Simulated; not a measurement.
NaAlH2Se: results and run times by method

NaAlH2Se (SMILES [Na][AlH][SeH]) has 5 atoms, and is taken here as neutral and with spin multiplicity 1. A run at the CCSD(T)/def2-TZVPP level (150 basis functions) took 37 s, on 2 threads of an Arm Neoverse V1. Every run below took under a minute.

Neighbour distances: Al–Se 2.37 Å, Na–Al 2.88 Å, Se–H 1.47 Å, Al–H 1.61 Å. Single points, run with an electronic-structure code. Settings: def2-TZVPP (150 functions). Each one ran with 2 threads of an Arm Neoverse V1.

Method     Energy (hartree)  Correlation energy (hartree)  HOMO–LUMO gap (eV)  Wall time  Notes
PBE-D4     −2806.90350       –                             –                   2.1 s
r²SCAN-D4  −2807.44421       –                             –                   4.7 s
B3LYP-D4   −2807.59640       –                             –                   3.6 s
PBE0-D4    −2807.01805       –                             3.48                3.2 s
ωB97M-V    −2807.34116       –                             –                   12 s
CCSD(T)    −2805.39012       −0.57003                      –                   37 s       15 frozen orbitals

With matching settings and hardware, r²SCAN-D4 took about 2.3 times as long as PBE-D4, ωB97M-V about 5.8 times and CCSD(T) about 18 times.

The CCSD(T) run was launched with:
    dft run in.yaml --threads 2 --pin off --events-out ev --progress --plain --max-ram 4352MiB

Each time is the wall time of a single run on a shared host, where other jobs can slow it. The times of the program are those of a development build of December 2026. Unless noted, its times include a search for a lower state from other starts. The results hold for the settings shown, and need not be converged.
